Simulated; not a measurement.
# What PBE and r²SCAN cost for LiMg2

The system is a crystal of composition LiMg2. A relaxation of cell and atoms at the r²SCAN level (6 atoms, 4×4×4 k mesh) took 24 s, on 1 thread of an Intel Xeon Platinum 8259CL (Cascade Lake).

Starting cell: 6 atoms, space group Fd-3m, edges of 5.596 Å, angles of 60°, 20.66 Å³ per atom. Relaxations of cell and atoms, computed with an electronic-structure code. Settings: a 4×4×4 k mesh; no spin polarisation.

| Method | Basis | Relaxed volume (Å³/atom) | Gap (eV) | Wall time | Hardware |
| --- | --- | --- | --- | --- | --- |
| PBE | PAW, 420 eV | 24.43 | none | 9.6 s | 1 thread, Intel Xeon Platinum 8488C (Sapphire Rapids) |
| r²SCAN | PAW, 500 eV | 24.39 | none | 24 s | 1 thread, Intel Xeon Platinum 8259CL (Cascade Lake) |

No ratio is drawn from the two times, since the runs differ in hardware and settings.

The r²SCAN run was launched with `dft run input.yaml --threads 1 --pin off --max-ram 3072MiB --backend cpu --events-out ev --progress --plain --runs-dir out`.

Each time is the wall time of a single run on a shared host, where other jobs can slow it. The program was a development build of December 2026, and later builds may differ in speed. Results belong to these settings; their convergence is not shown here.
